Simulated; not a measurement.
# What PBE and HSE06 cost for Mo18SbHS35

The system is a supercell of composition Mo18SbHS35. A run at the HSE06 level (55 atoms, 1×1×1 shifted k mesh) finished in 25 s, on one NVIDIA H100 GPU and 2 threads of an AMD EPYC 7R13 (Zen 3), building on an earlier run.

Cell: 55 atoms, edges of 9.367, 9.367 and 12.083 Å, angles of 90°, 90° and 120°, 16.69 Å³ per atom. Single points with forces, computed with an electronic-structure code. Settings: a 1×1×1 shifted k mesh; no spin polarisation. Hardware for each run: one NVIDIA H100 GPU and 2 threads of an AMD EPYC 7R13 (Zen 3).
- PBE (plane waves to 550 eV with PAW (an earlier set)): 11 s; gap 1.24 eV, largest force 0.027 eV/Å
- r²SCAN (plane waves to 500 eV with PAW (an earlier set)): 5.5 s; gap 1.38 eV, largest force 0.280 eV/Å
- HSE06 (plane waves to 420 eV with PAW (an earlier set); started from an earlier run; also populations and analysis of states): 25 s; largest force 0.626 eV/Å

No ratio to PBE is drawn for r²SCAN or HSE06, since the runs differ in settings. At one k point in this cell, the results of HSE06 may be off.

Each time is the wall time of a single run on a host shared with other jobs, which makes it rough. Other jobs may have used the GPU too. The times of the program are those of a development build of December 2026. Gaps lie between the cell's highest filled and lowest empty level on the k mesh. The 1×1×1 mesh is coarse, and a denser one would cost more. The results hold for the settings shown, and need not be converged.
